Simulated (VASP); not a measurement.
# What PBEsol and HSE06 cost for Na8Cd4Cl15

The system is a supercell of composition Na8Cd4Cl15. A run at the HSE06 level (27 atoms, 1×1×1 k mesh) finished in 6.5 min in VASP, on one NVIDIA H100 GPU and 1 MPI rank on an AMD EPYC 7R13 (Zen 3). Every run below took under ten minutes.

Cell: 27 atoms, edges of 6.983, 11.869 and 7.833 Å, angles of 90°, 24.04 Å³ per atom. Single point with forces, stress and populations, computed with VASP 6.6.1. Settings: plane waves to 520 eV with PAW (Cd, Cl, Na_pv); a 1×1×1 k mesh; spin-polarised; total moment held. HSE06 (PRECFOCK = Fast) took 6.5 min on one NVIDIA H100 GPU and 1 MPI rank on an AMD EPYC 7R13 (Zen 3). Result: pressure 1.7 GPa, largest force 0.229 eV/Å, net moment 1.00 μB.

The time of HSE06 includes a first step with PBE, which took 54 s.

Cell: 27 atoms, edges of 6.983, 11.869 and 7.833 Å, angles of 90°, 24.04 Å³ per atom. Its atoms' positions may differ from those above. Single point with forces, stress, populations and field gradients, computed with VASP 6.6.1. Settings: plane waves to 520 eV with PAW (Cd, Cl, Na_pv); a 1×1×1 k mesh; spin-polarised; total moment held. PBEsol took 7.7 min with 1 MPI rank on an Intel Xeon Platinum 8259CL (Cascade Lake). Result: pressure 1.1 GPa, largest force 0.049 eV/Å, net moment 1.00 μB.

Each step of the HSE06 run was launched with `mpirun -np 1 vasp_gam > vasp.out`.

Each time is the wall time of a single run on a shared host, where other jobs can slow it. Other jobs may have used the GPU too. The 1×1×1 mesh is coarse, and a denser one would cost more. The results hold for the settings shown, and need not be converged.
